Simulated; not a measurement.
# How long does B3LYP take for SnH6O4?

SnH6O4 has 11 atoms, and is taken here as neutral and with spin multiplicity 1. A geometry optimisation at the B3LYP-D4/def2-SVP level (112 basis functions) finished in 42 s, on 4 threads of an Arm Neoverse V1. Every run below took under a minute.

Neighbour distances at the start: Sn–O 1.97 to 1.98 Å, O–H 0.97 Å, H–H 0.72 Å. No bond of normal length joins SnH4O4 and H2, which come within 2.21 Å. Geometry optimisation, computed with an electronic-structure code. Settings: def2-SVP (112 functions); core potential. B3LYP-D4 took 42 s on 4 threads of an Arm Neoverse V1. Result: energy −518.66157 hartree, dipole 0.24 D.

Neighbour distances at the start: Sn–O 1.98 to 2.01 Å, O–H 0.98 Å, H–H 0.72 Å. No bond of normal length joins SnH4O4 and H2, which come within 2.22 Å. Geometry optimisation, run with an electronic-structure code. Settings: def2-SVP (112 functions); core potential. PBE took 58 s on 2 threads of an Arm Neoverse V1. Result: energy −518.25541 hartree, dipole 0.40 D.

The B3LYP-D4 run was launched with `dft run input.yaml --threads 4 --pin off --max-ram 5120MiB --backend cpu --events-out ev --progress --plain --runs-dir out`.

Each time is the wall time of a single run on a host shared with other jobs, which makes it rough. The program was a development build of December 2026, and later builds may differ in speed. Unless noted, its times include a search for a lower state from other starts. Results belong to these settings; their convergence is not shown here.
